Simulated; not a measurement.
Nb2N10H20 at 4 levels of theory: results, times and hardware

Nb2N10H20 has 32 atoms, and is taken here as neutral and with spin multiplicity 1. A run at the MP2/def2-SVP level (302 basis functions) finished in 15 s, on 4 threads of an Intel Xeon Platinum 8488C (Sapphire Rapids), building on an earlier run.

Neighbour distances: Nb–Nb 3.58 Å, Nb–N 2.00 to 2.30 Å, N–H 1.02 Å. Single points, computed with an electronic-structure code. Settings: no search from other starts; core potential; started from an earlier run. Hardware for each run: 4 threads of an Intel Xeon Platinum 8488C (Sapphire Rapids).

Method     Basis                      Energy (hartree)  Correlation energy (hartree)  HOMO–LUMO gap (eV)  Dipole (D)  Wall time  Notes
PBE-D4     def2-SVP (302 functions)   −672.82562        –                             3.12                –           6.5 s
r²SCAN-D4  def2-TZVP (510 functions)  −673.87200        –                             3.43                0.03        24 s       also forces
PBE0-D4    def2-SVP (302 functions)   −672.76186        –                             5.16                –           13 s
MP2        def2-SVP (302 functions)   −671.13929        −2.48018                      –                   –           15 s       10 frozen orbitals

No ratio to PBE-D4/def2-SVP is drawn for r²SCAN-D4/def2-TZVP, PBE0-D4/def2-SVP or MP2/def2-SVP, because of different settings or a start from an earlier run.

The MP2/def2-SVP run was launched with:
    dft run in.yaml --threads 4 --pin off --events-out ev --progress --plain --max-ram 6963MiB

Each time is the wall time of a single run on a shared host, where other jobs can slow it. The times of the program are those of a development build of December 2026. Results belong to these settings; their convergence is not shown here.
